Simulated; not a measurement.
# How long does r²SCAN take for BSiNH6Se?

BSiNH6Se (SMILES [BH2-]1N[SiH2][SeH+]1) has 10 atoms, and is taken here as neutral and with spin multiplicity 1. A run at the r²SCAN-D4/def2-SVP level (108 basis functions) finished in 1.6 s, on 2 threads of an Intel Xeon at 2.7 GHz.

Neighbour distances include: Si–Se 2.39 Å, B–Se 2.25 Å, Si–N 1.68 Å, B–N 1.53 Å. Single points, run with an electronic-structure code. Each one ran with 2 threads of an Intel Xeon at 2.7 GHz.
- r²SCAN-D4 (def2-SVP, 108 functions; no search from other starts): 1.6 s; energy −2773.75845 hartree
- HF (STO-3G, 43 functions): 0.28 s; energy −2740.79845 hartree

No ratio is drawn from the two times, since the runs differ in settings.

The r²SCAN-D4/def2-SVP run was launched with `dft run input.yaml --threads 2 --pin off --max-ram 4350MiB --events-out events.jsonl --progress --plain --runs-dir runs`.

Times are wall-clock times, each measured once on a host shared with other jobs, which makes it rough. The times of the program are those of a development build of December 2026. Unless noted, its times include a search for a lower state from other starts. Results belong to these settings; their convergence is not shown here.
